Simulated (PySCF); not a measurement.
# What WP04 and PBE0 cost for C13H14

C13H14 (SMILES CCCc1cccc2ccccc12) has 27 atoms, and is taken here as neutral and with spin multiplicity 1. An NMR calculation at the PBE0/pcSseg-1 level (291 basis functions) took 59 s in PySCF, on 2 threads of an Intel Xeon Platinum 8488C (Sapphire Rapids). Every run below took under five minutes.

Neighbour distances: C–C 1.37 to 1.53 Å, C–H 1.09 to 1.10 Å. NMR calculations, run with PySCF 2.14.0 (with in-house routines). Settings: pcSseg-1 (291 functions); density fitting. Each one ran with 2 threads of an Intel Xeon Platinum 8488C (Sapphire Rapids).

| Method | Mean C shielding (ppm) | Mean H shielding (ppm) | HOMO–LUMO gap (eV) | Wall time | Notes |
| --- | --- | --- | --- | --- | --- |
| PBE0 | 74.9 | 26.50 | 5.02 | 59 s | also field gradients |
| WP04 | 62.6 | 27.00 | 4.16 | 62 s |  |

No cost ratio is given, since the runs differ in settings.

Times are wall-clock times, each measured once on a host shared with other jobs, which makes it rough. The results hold for the settings shown, and need not be converged.
